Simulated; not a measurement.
What PBE and RPA@PBE cost for Sr3S4

Sr3S4 has 7 atoms, and is taken here with a charge of −1 and with spin multiplicity 2. A run at the RPA@PBE/def2-TZVPD level (283 basis functions) finished in 20 s, on 4 threads of an AMD EPYC 7B13 (Zen 3), building on an earlier run.

Neighbour distances: Sr–Sr 3.44 to 4.12 Å, Sr–S 2.78 to 3.08 Å. Single points, run with an electronic-structure code. Settings: def2-TZVPD (283 functions); unrestricted; no search from other starts; core potential; started from an earlier run. Each run used 4 threads of an AMD EPYC 7B13 (Zen 3).

Method     Energy (hartree)  Correlation energy (hartree)  Wall time  Notes
PBE-D4     −1684.71859       –                             13 s       also forces
r²SCAN-D4  −1685.33325       –                             26 s
PBE0-D4    −1684.81190       –                             36 s
B2PLYP     −1684.62411       –                             40 s       20 frozen orbitals
MP2        −1682.83864       −1.20143                      20 s       20 frozen orbitals
RPA@PBE    −1683.47831       −1.96464                      20 s       20 frozen orbitals

No ratio to PBE-D4 is drawn for the higher levels, since the runs differ in settings.

The RPA@PBE run was launched with:
    dft run in.yaml --threads 4 --pin off --events-out ev --progress --plain --max-ram 4787MiB

Each time is the wall time of a single run on a host shared with other jobs, which makes it rough. The program was a development build of December 2026, and later builds may differ in speed. Results belong to these settings; their convergence is not shown here.
